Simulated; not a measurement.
# The cost of calculations on InHOCl

InHOCl has 4 atoms, and is taken here as neutral and with spin multiplicity 2. A run at the CCSD(T)/def2-SVP level (63 basis functions) needed 11 s, on 1 thread of an Arm Neoverse V1. Every run below took under a minute.

Neighbour distances: In–Cl 2.42 Å, In–O 2.04 Å, O–H 0.97 Å. Single points, run with an electronic-structure code. Settings: def2-SVP (63 functions); unrestricted; core potential. Each run used 1 thread of an Arm Neoverse V1.

| Method | Energy (hartree) | Correlation energy (hartree) | Wall time | Notes |
| --- | --- | --- | --- | --- |
| BLYP | −725.93592 | – | 3.0 s |  |
| PBE | −725.72810 | – | 2.6 s |  |
| r²SCAN | −725.99890 | – | 6.9 s |  |
| HF | −723.99514 | – | 1.4 s |  |
| B3LYP | −726.07135 | – | 3.6 s |  |
| PBE0-D4 | −725.76169 | – | 3.9 s |  |
| ωB97M-V | −725.89097 | – | 17 s |  |
| B2PLYP | −725.50396 | – | 5.1 s | 10 frozen orbitals |
| MP2 | −724.38445 | −0.38931 | 1.8 s | 10 frozen orbitals |
| RPA@PBE | −724.57775 | −0.63195 | 5.7 s | 10 frozen orbitals |
| CCSD(T) | −724.41550 | −0.42035 | 11 s | 10 frozen orbitals |

No ratio to PBE is drawn for the higher levels, because of different settings or searches for a lower state. MP2 gives 93 % of the correlation energy of CCSD(T).

The CCSD(T) run was launched with `dft run job.yaml --threads 1 --pin off --max-ram 3480MiB --events-out events.jsonl --progress --plain --runs-dir runs`.

Times are wall-clock times, each measured once on a shared host, where other jobs can slow it. The times of the program are those of a development build of December 2026. Unless noted, its times include a search for a lower state from other starts. The results hold for the settings shown, and need not be converged.
